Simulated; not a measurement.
# What PBE and PBE0 cost for AlSiH6O2Cl

AlSiH6O2Cl has 11 atoms, and is taken here as neutral and with spin multiplicity 1. A geometry optimisation at the PBE0-D4/6-31G* level (99 basis functions) took 73 s, on 2 threads of an Arm Neoverse V1. Every run below took under five minutes.

Neighbour distances at the start: Al–Cl 2.19 Å, Al–O 1.70 Å, Si–H 1.48 to 1.49 Å, O–H 0.96 Å. No bond of normal length joins AlH2O2Cl and SiH4, which come within 2.19 Å. Geometry optimisation, computed with an electronic-structure code. Settings: 6-31G* (99 functions). PBE0-D4 took 73 s on 2 threads of an Arm Neoverse V1. Result: energy −1145.73156 hartree, dipole 1.73 D.

Neighbour distances at the start: Al–Cl 2.20 Å, Al–O 1.72 Å, Si–H 1.49 to 1.50 Å, O–H 0.97 to 0.98 Å. No bond of normal length joins AlH2O2Cl and SiH4, which come within 2.18 Å. Geometry optimisation, run with an electronic-structure code. Settings: 6-31G* (99 functions). PBE-D4 took 36 s on 2 threads of an Intel Xeon Platinum 8488C (Sapphire Rapids). Result: energy −1145.63420 hartree, dipole 2.47 D.

The PBE0-D4 run was launched with `dft run input.yaml --threads 2 --pin off --max-ram 3072MiB --backend cpu --events-out ev --progress --plain --runs-dir out`.

Each time is the wall time of a single run on a shared host, where other jobs can slow it. The times of the program are those of a development build of December 2026. Unless noted, its times include a search for a lower state from other starts. Results belong to these settings; their convergence is not shown here.
